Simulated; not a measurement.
BPH3 at 11 levels of theory: results, times and hardware

BPH3 has 5 atoms, and is taken here with a charge of +1 and with spin multiplicity 3, which need not be its ground state. A run at the CCSDT(Q)/cc-pVDZ level (47 basis functions) needed 95 s, on 1 thread of an Intel Xeon at 2.5 GHz. Every run below took under five minutes.

Neighbour distances: B–P 1.82 Å, P–H 1.41 to 1.42 Å, B–H 1.19 Å. Single points, computed with an electronic-structure code. Settings: cc-pVDZ (47 functions); unrestricted. Hardware for each run: 1 thread of an Intel Xeon at 2.5 GHz.

Method    Energy (hartree)  Correlation energy (hartree)  Wall time  Notes
LDA       −365.93663        –                             2.0 s
PBE       −367.32613        –                             2.4 s
r²SCAN    −367.49361        –                             5.5 s
HF        −366.76534        –                             7.0 s
B3LYP     −367.55967        –                             3.6 s
PBE0      −367.36909        –                             3.9 s
ωB97M-V   −367.48426        –                             13 s
B2PLYP    −367.36828        –                             4.5 s      6 frozen orbitals
RPA@PBE   −367.07425        −0.32981                      4.2 s      6 frozen orbitals
CCSD(T)   −366.95903        −0.19368                      7.5 s      6 frozen orbitals
CCSDT(Q)  −366.96038        −0.19503                      95 s       6 frozen orbitals

No ratio to PBE is drawn for the higher levels, because of searches for a lower state. CCSDT(Q) lies 1.35 millihartree below CCSD(T). A busy host probably lengthened the run of HF.

The CCSDT(Q) run was launched with:
    dft run in.yaml --threads 1 --pin off --events-out ev --progress --plain --max-ram 2393MiB

Times are wall-clock times, each measured once on a shared host, where other jobs can slow it. The times of the program are those of a development build of December 2026. Unless noted, its times include a search for a lower state from other starts. The results hold for the settings shown, and need not be converged.
